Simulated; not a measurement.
# How long does CCSD(T) take for CH3F2OSi?

CH3F2OSi (SMILES F[Si]1(F)C[OH+]1) has 8 atoms, and is taken here with a charge of +1 and with spin multiplicity 1. A run at the CCSD(T)/def2-SVP level (89 basis functions) finished in 6.9 s, on 1 thread of an Intel Xeon 6975P-C (Granite Rapids). Every run below took under ten seconds.

Neighbour distances include: Si–F 1.57 Å, Si–O 1.77 Å, Si–C 1.81 Å, C–O 1.57 Å. Single points, computed with an electronic-structure code. Each one ran with 1 thread of an Intel Xeon 6975P-C (Granite Rapids).

| Method | Basis | Energy (hartree) | Correlation energy (hartree) | Wall time | Notes |
| --- | --- | --- | --- | --- | --- |
| MP2 | def2-TZVPP (208 functions) | −603.27612 | −0.99911 | 4.2 s | 9 frozen orbitals |
| CCSD(T) | def2-SVP (89 functions) | −602.57014 | −0.81486 | 6.9 s | 9 frozen orbitals |

No cost ratio is given, since the runs differ in settings.

Another geometry was used too. Neighbour distances include: Si–F 1.55 to 1.56 Å, Si–O 1.80 Å, Si–C 1.84 Å, C–O 1.49 Å. Single point, computed with an electronic-structure code. Settings: def2-SVP (89 functions); no search from other starts. r²SCAN-D4 took 2.0 s on 1 thread of an Intel Xeon 6975P-C (Granite Rapids). Result: energy −603.59430 hartree, HOMO–LUMO gap 7.00 eV.

The CCSD(T)/def2-SVP run was launched with `dft run input.yaml --threads 1 --pin off --max-ram 2610MiB --events-out events.jsonl --progress --plain --runs-dir runs`.

Each time is the wall time of a single run on a shared host, where other jobs can slow it. The times of the program are those of a development build of December 2026. Unless noted, its times include a search for a lower state from other starts. The results hold for the settings shown, and need not be converged.
